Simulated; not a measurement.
# What PBE and r²SCAN cost for Cs4Sb

The system is a crystal of composition Cs4Sb. A run at the r²SCAN level (5 atoms, 6×6×6 k mesh) needed 2.0 min, on 1 thread of an Arm Neoverse V2. Every run below took under five minutes.

Cell: 5 atoms, space group Im-3m, edges of 7.977 Å, angles of 109.5°, 78.14 Å³ per atom. Single points with forces and stress, run with an electronic-structure code. Settings: no spin polarisation. Hardware for each run: 1 thread of an Arm Neoverse V2.

| Method | Basis | k mesh | Gap (eV) | Pressure (GPa) | Wall time | Notes |
| --- | --- | --- | --- | --- | --- | --- |
| PBE | PAW, 420 eV | 4×4×4 | none | 0.0 | 6.0 s |  |
| PBEsol | PAW, 420 eV | 6×6×6 | none | −0.4 | 74 s | also bands on a path, DOS, Bader charges, populations and fields on a grid |
| r²SCAN | PAW, 500 eV | 6×6×6 | none | −0.1 | 2.0 min | also bands on a path, DOS, Bader charges, populations and fields on a grid |

No ratio to PBE is drawn for r²SCAN, since the runs differ in settings.

The r²SCAN run was launched with `dft run input.yaml --threads 1 --pin off --max-ram 3072MiB --backend cpu --events-out ev --progress --plain --runs-dir out`.

Times are wall-clock times, each measured once on a shared host, where other jobs can slow it. The program was a development build of December 2026, and later builds may differ in speed. The results hold for the settings shown, and need not be converged.
